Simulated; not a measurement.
# What HF and r²SCAN cost for C3HBeZn

C3HBeZn has 6 atoms, and is taken here as neutral and with spin multiplicity 2. A run at the r²SCAN-D4/def2-SVP level (87 basis functions) took 2.7 s, on 2 threads of an Intel Xeon Platinum 8375C (Ice Lake).

Neighbour distances: Zn–C 2.14 Å, C–C 1.29 Å, Be–C 1.52 Å, C–H 1.08 Å. Single points, computed with an electronic-structure code. Settings: unrestricted. Hardware for each run: 2 threads of an Intel Xeon Platinum 8375C (Ice Lake).

| Method | Basis | Energy (hartree) | Wall time | Notes |
| --- | --- | --- | --- | --- |
| r²SCAN-D4 | def2-SVP (87 functions) | −1908.40436 | 2.7 s | no search from other starts |
| HF | STO-3G (39 functions) | −1884.52387 | 9.9 s |  |

No cost ratio is given, since the runs differ in settings. ⟨S²⟩ of the unrestricted determinant reaches 3.34, against 0.75 for a pure spin state.

The r²SCAN-D4/def2-SVP run was launched with `dft run input.yaml --threads 2 --pin off --max-ram 4350MiB --events-out events.jsonl --progress --plain --runs-dir runs`.

Times are wall-clock times, each measured once on a host shared with other jobs, which makes it rough. The program was a development build of December 2026, and later builds may differ in speed. Unless noted, its times include a search for a lower state from other starts. Results belong to these settings; their convergence is not shown here.
